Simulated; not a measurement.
# BeHf6O16 at 3 levels of theory: results, times and hardware

The system is a supercell of composition BeHf6O16 with a charge of −6 per cell. A run at the HSE06 level (23 atoms, 1×1×1 shifted k mesh) needed 25 s, on one NVIDIA H100 GPU and 2 threads of an AMD EPYC 7R13 (Zen 3).

Cell: 23 atoms, edges of 7.191, 7.351 and 7.329 Å, angles of 58.7°, 60.8° and 60.5°, 11.90 Å³ per atom. Single points with forces, computed with an electronic-structure code. Settings: no spin polarisation. Each one ran with one NVIDIA H100 GPU and 2 threads of an AMD EPYC 7R13 (Zen 3).

| Method | Basis | k mesh | Gap (eV) | Largest force (eV/Å) | Wall time |
| --- | --- | --- | --- | --- | --- |
| PBE | PAW, 420 eV | 2×2×2 shifted | 4.43 | 0.464 | 18 s |
| r²SCAN | PAW, 500 eV | 1×1×1 shifted | 4.93 | 0.279 | 8.5 s |
| HSE06 | PAW, 420 eV | 1×1×1 shifted | 6.11 | 0.398 | 25 s |

No ratio to PBE is drawn for r²SCAN or HSE06, since the runs differ in settings.

Each time is the wall time of a single run on a shared host, where other jobs can slow it. Other jobs may have used the GPU too. The times of the program are those of a development build of December 2026. Gaps lie between the cell's highest filled and lowest empty level on the k mesh. The 1×1×1 mesh is coarse, and a denser one would cost more. Results belong to these settings; their convergence is not shown here.
